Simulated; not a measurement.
# C2H4ClFSi: results and run times by method

C2H4ClFSi (SMILES C=C[SiH](F)Cl) has 9 atoms, and is taken here as neutral and with spin multiplicity 3, which need not be its ground state. A run at the B97/pcseg-2 level (214 basis functions) finished in 9.5 s, on 4 threads of an AMD EPYC 7B13 (Zen 3). Every run below took under ten seconds.

Neighbour distances include: Si–Cl 2.04 Å, Si–F 1.59 Å, Si–C 1.84 Å, C–C 1.33 Å. Single point with forces, computed with an electronic-structure code. Settings: pcseg-2 (214 functions); unrestricted. B97 took 9.5 s on 4 threads of an AMD EPYC 7B13 (Zen 3). Result: energy −928.04353 hartree, dipole 2.29 D.

Another geometry was used too. Neighbour distances include: Si–Cl 2.01 Å, Si–F 1.61 Å, Si–C 1.88 Å, C–C 1.33 Å. Single point, computed with an electronic-structure code. Settings: def2-SVP (98 functions); unrestricted; no search from other starts. r²SCAN-D4 took 2.6 s on 2 threads of an Arm Neoverse V2. Result: energy −927.57427 hartree.

The B97/pcseg-2 run was launched with `dft run in.yaml --threads 4 --pin off --events-out ev --progress --plain --max-ram 10444MiB`.

Times are wall-clock times, each measured once on a host shared with other jobs, which makes it rough. The times of the program are those of a development build of December 2026. Unless noted, its times include a search for a lower state from other starts. Results belong to these settings; their convergence is not shown here.
